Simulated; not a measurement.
Ga2HO at 13 levels of theory: results, times and hardware

Ga2HO has 4 atoms, and is taken here as neutral and with spin multiplicity 2. A run at the CCSDT(Q)/cc-pVDZ level (73 basis functions) finished in 3.2 min, on 1 thread of an Arm Neoverse V1. Every run below took under five minutes.

Neighbour distances: Ga–Ga 2.68 Å, Ga–O 1.80 to 1.93 Å, Ga–H 1.60 Å. Single points, run with an electronic-structure code. Settings: cc-pVDZ (73 functions). Each run used 1 thread of an Arm Neoverse V1.

Method         Energy (hartree)  Correlation energy (hartree)  Wall time  Notes
LDA            −3918.87235       –                             2.3 s      unrestricted
PBE            −3924.80972       –                             3.9 s      unrestricted
r²SCAN         −3925.40521       –                             12 s       unrestricted
HF             −3921.87486       –                             12 s       unrestricted
B3LYP          −3925.56916       –                             6.0 s      unrestricted
PBE0           −3924.87768       –                             6.0 s      unrestricted
ωB97M-V        −3925.24146       –                             26 s       unrestricted
B2PLYP         −3924.57555       –                             14 s       29 frozen orbitals; unrestricted
MP2            −3922.17016       −0.29528                      13 s       29 frozen orbitals; unrestricted
RPA@PBE        −3922.30647       −0.49233                      6.5 s      29 frozen orbitals; unrestricted
MRCISD+Q(9,9)  −3922.19718       –                             37 s       frozen core; restricted open-shell
CCSD(T)        −3922.19818       −0.32333                      33 s       29 frozen orbitals; unrestricted
CCSDT(Q)       −3922.20084       −0.32596                      3.2 min    29 frozen orbitals; unrestricted

No ratio to PBE is drawn for the higher levels, because of different settings or searches for a lower state.

The CCSDT(Q) run was launched with:
    dft run in.yaml --threads 1 --pin off --events-out ev --progress --plain --max-ram 2393MiB

Times are wall-clock times, each measured once on a host shared with other jobs, which makes it rough. The program was a development build of December 2026, and later builds may differ in speed. Unless noted, its times include a search for a lower state from other starts. The results hold for the settings shown, and need not be converged.
